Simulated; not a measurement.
# The cost of calculations on GaBPH

GaBPH has 4 atoms, and is taken here as neutral and with spin multiplicity 3, which need not be its ground state. A run at the CCSDT(Q)/cc-pVDZ level (64 basis functions) took 57 s, on 1 thread of an Arm Neoverse V1.

Neighbour distances: Ga–P 2.19 Å, Ga–B 2.16 Å, B–P 1.80 Å, Ga–H 1.54 Å. Single points, run with an electronic-structure code. Settings: cc-pVDZ (64 functions); unrestricted. Each one ran with 1 thread of an Arm Neoverse V1.

| Method | Energy (hartree) | Correlation energy (hartree) | Wall time | Notes |
| --- | --- | --- | --- | --- |
| BLYP | −2291.55637 | – | 7.0 s |  |
| PBE | −2291.01739 | – | 5.0 s |  |
| r²SCAN | −2291.45716 | – | 8.0 s |  |
| HF | −2289.11718 | – | 2.0 s |  |
| B3LYP | −2291.56875 | – | 3.6 s |  |
| HSE06 | −2291.08113 | – | 4.0 s |  |
| PBE0 | −2291.09014 | – | 3.9 s |  |
| B2PLYP | −2290.92077 | – | 4.3 s | 20 frozen orbitals |
| MP2 | −2289.33716 | −0.21998 | 1.8 s | 20 frozen orbitals |
| RPA@PBE | −2289.49008 | −0.41088 | 8.5 s | 20 frozen orbitals |
| CCSD(T) | −2289.38164 | −0.26446 | 7.5 s | 20 frozen orbitals |
| CCSDT(Q) | −2289.38454 | −0.26735 | 57 s | 20 frozen orbitals |

No ratio to PBE is drawn for the higher levels, because of searches for a lower state. CCSDT(Q) lies 2.90 millihartree below CCSD(T).

The CCSDT(Q) run was launched with `dft run in.yaml --threads 1 --pin off --events-out ev --progress --plain --max-ram 2393MiB`.

Each time is the wall time of a single run on a shared host, where other jobs can slow it. The times of the program are those of a development build of December 2026. Unless noted, its times include a search for a lower state from other starts. The results hold for the settings shown, and need not be converged.
